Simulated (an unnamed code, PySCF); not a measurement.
# How long does CCSD(T) take for C5H6S2?

C5H6S2 (SMILES SCc1cccs1) has 13 atoms, and is taken here as neutral and with spin multiplicity 1. A run at the CCSD(T)/def2-SVP level (136 basis functions) needed 20 s in the unnamed code, on 4 threads of an Arm Neoverse V1.

Neighbour distances: C–S 1.72 to 1.83 Å, C–C 1.37 to 1.49 Å, S–H 1.35 Å, C–H 1.09 to 1.10 Å. Single points, computed with the unnamed code. Each run used 4 threads of an Arm Neoverse V1.

| Method | Basis | Energy (hartree) | Correlation energy (hartree) | Wall time | Notes |
| --- | --- | --- | --- | --- | --- |
| MP2 | def2-TZVPP (323 functions) | −989.12716 | −1.16070 | 9.3 s | 15 frozen orbitals |
| CCSD(T) | def2-SVP (136 functions) | −988.50238 | −1.02757 | 20 s | 15 frozen orbitals |

No ratio is drawn from the two times, since the runs differ in settings.

Another geometry was used too. Neighbour distances: C–S 1.72 to 1.85 Å, C–C 1.36 to 1.48 Å, S–H 1.33 Å, C–H 1.07 to 1.09 Å. NMR calculation, computed with PySCF 2.14.0 (with in-house routines). Settings: pcSseg-1 (163 functions); density fitting; HSE06. Result: mean C shielding 69.7 ppm, mean H shielding 26.60 ppm, HOMO–LUMO gap 5.09 eV.

Neighbour distances: C–S 1.72 to 1.85 Å, C–C 1.36 to 1.48 Å, S–H 1.33 Å, C–H 1.07 to 1.09 Å. Single point, computed with the unnamed code. Settings: def2-SVP (136 functions); no search from other starts. r²SCAN-D4 took 2.2 s on 4 threads of an Arm Neoverse V1. Result: energy −989.95517 hartree.

The CCSD(T)/def2-SVP run was launched with `dft run input.yaml --threads 4 --pin off --max-ram 7830MiB --events-out events.jsonl --progress --plain --runs-dir runs`.

Times are wall-clock times, each measured once on a host shared with other jobs, which makes it rough. The unnamed code was a development build of December 2026, and later builds may differ in speed. Unless noted, its times include a search for a lower state from other starts. The results hold for the settings shown, and need not be converged.
